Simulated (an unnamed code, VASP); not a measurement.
# BaMgF4: PBEsol and r²SCAN

The system is a crystal of composition BaMgF4. A relaxation of cell and atoms at the r²SCAN+rVV10 level (6 atoms, 8×8×8 k mesh) took 2.8 min in the unnamed code, on 2 threads of an Arm Neoverse V1.

Starting cell: 6 atoms, space group I-4, edges of 5.278 Å, angles of 96.8°, 96.8° and 139.7°, 14.88 Å³ per atom. Relaxation of cell and atoms, run with the unnamed code. Further output: fields on a grid. Settings: plane waves to 500 eV with PAW; an 8×8×8 k mesh; no spin polarisation. r²SCAN+rVV10 took 2.8 min on 2 threads of an Arm Neoverse V1. Result: relaxed volume 14.36 Å³/atom, gap 7.73 eV.

The cell is the same as at the start above. Single point with forces and stress, run with VASP 6.6.1. Settings: plane waves to 600 eV with PAW (Ba_sv, F, Mg); a 6×6×6 k mesh; no spin polarisation; PBEsol with 1 MPI rank on an Intel Xeon. Result: gap 6.59 eV, pressure 0.4 GPa, largest force 0.094 eV/Å.

The r²SCAN+rVV10 run was launched with `dft run input.yaml --threads 2 --pin off --max-ram 2211MiB --backend cpu --events-out ev --progress --plain --runs-dir out`.

Each time is the wall time of a single run on a shared host, where other jobs can slow it. The times of the unnamed code are those of a development build of December 2026. Gaps are read on the k mesh, which can miss the band edges. Results belong to these settings; their convergence is not shown here.
